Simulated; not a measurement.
# Mg6N3 at 7 levels of theory: results, times and hardware

Mg6N3 has 9 atoms, and is taken here as neutral and with spin multiplicity 2. A run at the RPA@PBE/def2-TZVP level (285 basis functions) took 19 s, on one NVIDIA H100 GPU and 2 threads of an AMD EPYC 7R13 (Zen 3), building on an earlier run. Every run below took under a minute.

Neighbour distances: Mg–Mg 2.68 to 3.34 Å, Mg–N 1.95 to 2.20 Å. Single points, run with an electronic-structure code. Settings: def2-TZVP (285 functions); unrestricted; no search from other starts; started from an earlier run. Each run used one NVIDIA H100 GPU and 2 threads of an AMD EPYC 7R13 (Zen 3).

| Method | Energy (hartree) | Correlation energy (hartree) | Wall time | Notes |
| --- | --- | --- | --- | --- |
| PBE-D4 | −1363.95534 | – | 16 s |  |
| r²SCAN-D4 | −1364.62418 | – | 14 s |  |
| HF | −1361.04371 | – | 17 s |  |
| B3LYP-D4 | −1364.97172 | – | 13 s |  |
| PBE0-D4 | −1364.02617 | – | 13 s |  |
| MP2 | −1362.82448 | −1.78073 | 17 s | 9 frozen orbitals |
| RPA@PBE | −1363.74498 | −2.83784 | 19 s | 9 frozen orbitals |

No ratio to PBE-D4 is drawn for the higher levels, because of a start from an earlier run. ⟨S²⟩ of the unrestricted determinant reaches 2.74, against 0.75 for a pure spin state.

The RPA@PBE run was launched with `dft run in.yaml --threads 2 --pin off --events-out ev --progress --plain --max-ram 32768MiB --backend cuda --devices 0, --max-vram 18GiB`.

Each time is the wall time of a single run on a shared host, where other jobs can slow it. Other jobs may have used the GPU too. The program was a development build of December 2026, and later builds may differ in speed. Results belong to these settings; their convergence is not shown here.
